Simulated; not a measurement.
How long does HSE06 take for B108N107I?

The system is a supercell of composition B108N107I with a charge of +1 per cell. A run at the HSE06 level (216 atoms, 1×1×1 shifted k mesh) needed 3.3 min, on one NVIDIA GB300 GPU and 8 threads of an Arm Neoverse V2.

Cell: 216 atoms, edges of 10.817 Å, angles of 90°, 5.86 Å³ per atom. Single point with forces, populations and analysis of states, computed with an electronic-structure code. Settings: plane waves to 420 eV with PAW; a 1×1×1 shifted k mesh; spin-polarised; symmetry off. HSE06 took 3.3 min on one NVIDIA GB300 GPU and 8 threads of an Arm Neoverse V2. Result: gap 0.58 eV, largest force 0.327 eV/Å, net moment 1.00 μB.

Starting cell: 216 atoms, edges of 10.817 Å, angles of 90°, 5.86 Å³ per atom. Its atoms' positions may differ from those above. Relaxation of the atoms, computed with an electronic-structure code. Further output: populations. Settings: plane waves to 420 eV with PAW; a 1×1×1 shifted k mesh; spin-polarised; symmetry off. PBEsol took 29 s on one NVIDIA GB300 GPU and 8 threads of an Arm Neoverse V2. Result: gap 0.20 eV, net moment 1.00 μB.

The HSE06 run was launched with:
    dft run in.yaml --threads 8 --pin off --max-ram 118750MiB --runs-dir r --events-out ev --progress --plain --backend cuda --devices 0,

Each time is the wall time of a single run on a host shared with other jobs, which makes it rough. Other jobs may have used the GPU too. The program was a development build of December 2026, and later builds may differ in speed. With spin, its times can include a search for a lower state. Gaps lie between the cell's highest filled and lowest empty level on the k mesh. Results belong to these settings; their convergence is not shown here.
